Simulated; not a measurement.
# What PBE and RPA@PBE cost for MoSe2

MoSe2 has 3 atoms, and is taken here as neutral and with spin multiplicity 3, which need not be its ground state. A run at the RPA@PBE/def2-TZVP level (136 basis functions) finished in 4.3 s, on 4 threads of an Arm Neoverse V1, building on an earlier run. Every run below took under a minute.

Neighbour distances: Mo–Se 2.25 Å. Single points, computed with an electronic-structure code. Settings: def2-TZVP (136 functions); unrestricted; no search from other starts; core potential; started from an earlier run. Each one ran with 4 threads of an Arm Neoverse V1.

| Method | Energy (hartree) | Correlation energy (hartree) | Wall time | Notes |
| --- | --- | --- | --- | --- |
| PBE-D4 | −4870.68130 | – | 2.7 s |  |
| revPBE-D4 | −4871.03777 | – | 2.7 s |  |
| B97M-V | −4870.47528 | – | 13 s |  |
| r²SCAN-D4 | −4871.37768 | – | 9.0 s |  |
| HF | −4867.28350 | – | 14 s |  |
| HSE06-D4 | −4870.78200 | – | 4.4 s |  |
| PBE0-D4 | −4870.77525 | – | 5.5 s |  |
| B2PLYP | −4870.48870 | – | 8.5 s | 18 frozen orbitals |
| RPA@PBE | −4868.52998 | −1.35556 | 4.3 s | 18 frozen orbitals |

No ratio to PBE-D4 is drawn for the higher levels, because of a start from an earlier run. ⟨S²⟩ of the unrestricted determinant reaches 3.63, against 2.00 for a pure spin state.

The RPA@PBE run was launched with `dft run in.yaml --threads 4 --pin off --events-out ev --progress --plain --max-ram 3916MiB`.

Times are wall-clock times, each measured once on a host shared with other jobs, which makes it rough. The times of the program are those of a development build of December 2026. Results belong to these settings; their convergence is not shown here.
